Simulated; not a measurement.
# Timings for TaNH4OClF3: LDA and PBE0

TaNH4OClF3 has 11 atoms, and is taken here as neutral and with spin multiplicity 1. A geometry optimisation at the PBE0-D4/def2-SVP level (140 basis functions) needed 70 s, on 4 threads of an Arm Neoverse V1. Every run below took under five minutes.

Neighbour distances at the start include: Ta–Cl 2.44 Å, Ta–F 1.85 to 1.88 Å, Ta–O 1.86 Å, O–H 0.96 Å. No bond of normal length joins TaHOClF3 and NH3, which come within 2.57 Å. Geometry optimisation, computed with an electronic-structure code. Settings: def2-SVP (140 functions); core potential. PBE0-D4 took 70 s on 4 threads of an Arm Neoverse V1. Result: energy −948.43236 hartree, dipole 6.41 D.

Neighbour distances at the start include: Ta–Cl 2.27 Å, Ta–F 1.87 to 1.88 Å, Ta–O 1.98 Å, O–H 0.98 Å. No bond of normal length joins TaHOClF3 and NH3, which come within 2.21 Å. Geometry optimisation, computed with an electronic-structure code. Settings: def2-SVP (140 functions); core potential. LDA took 33 s on 4 threads of an Arm Neoverse V2. Result: energy −944.53863 hartree, dipole 6.43 D.

The PBE0-D4 run was launched with `dft run input.yaml --threads 4 --pin off --max-ram 5120MiB --backend cpu --events-out ev --progress --plain --runs-dir out`.

Each time is the wall time of a single run on a shared host, where other jobs can slow it. The times of the program are those of a development build of December 2026. Unless noted, its times include a search for a lower state from other starts. Results belong to these settings; their convergence is not shown here.
